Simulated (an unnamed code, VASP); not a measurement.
# Timings for Os: PBE, PBE0 and more

The system is a crystal of composition Os. A run at the PBE0 level (1 atom, 7×7×7 k mesh) finished in 7.6 min in VASP, with 1 MPI rank on an Intel Xeon Platinum 8488C (Sapphire Rapids).

Cell: 1 atom, space group Fm-3m, edges of 2.751 Å, angles of 60°, 14.72 Å³ per atom. Single points, computed with VASP 6.6.1. Settings: plane waves to 520 eV with PAW (Os); no spin polarisation.
- LDA (14×14×14 mesh; also field gradients): 5.8 s with 1 MPI rank on an Intel Xeon 6975P-C (Granite Rapids); no gap, pressure −24.9 GPa
- PBEsol (14×14×14 mesh; also field gradients): 8.8 s with 1 MPI rank on an Intel Xeon 6975P-C (Granite Rapids); no gap, pressure −20.0 GPa
- r²SCAN (14×14×14 mesh; also field gradients): 30 s with 1 MPI rank on an Intel Xeon 6975P-C (Granite Rapids); no gap, pressure −16.2 GPa
- PBE0 (7×7×7 mesh): 7.6 min with 1 MPI rank on an Intel Xeon Platinum 8488C (Sapphire Rapids); no gap, pressure −21.3 GPa

With matching settings and hardware, r²SCAN took about 5.2 times as long as LDA. No ratio to LDA is drawn for PBE0, since the runs differ in hardware and settings. The times of r²SCAN and PBE0 include a first step with PBE, which took 6.2 s and 2.5 s.

The starting cell is the same as above. Relaxations of cell and atoms, computed with the unnamed code. Settings: no spin polarisation.
- PBE (plane waves to 420 eV with PAW; 12×12×12 mesh): relaxed volume 14.32 Å³/atom, no gap
- r²SCAN (plane waves to 500 eV with PAW; 8×8×8 mesh): relaxed volume 14.06 Å³/atom, no gap

Each step of the PBE0 run was launched with `mpirun -np 1 vasp_std > vasp.out`.

Each time is the wall time of a single run on a host shared with other jobs, which makes it rough. The results hold for the settings shown, and need not be converged.
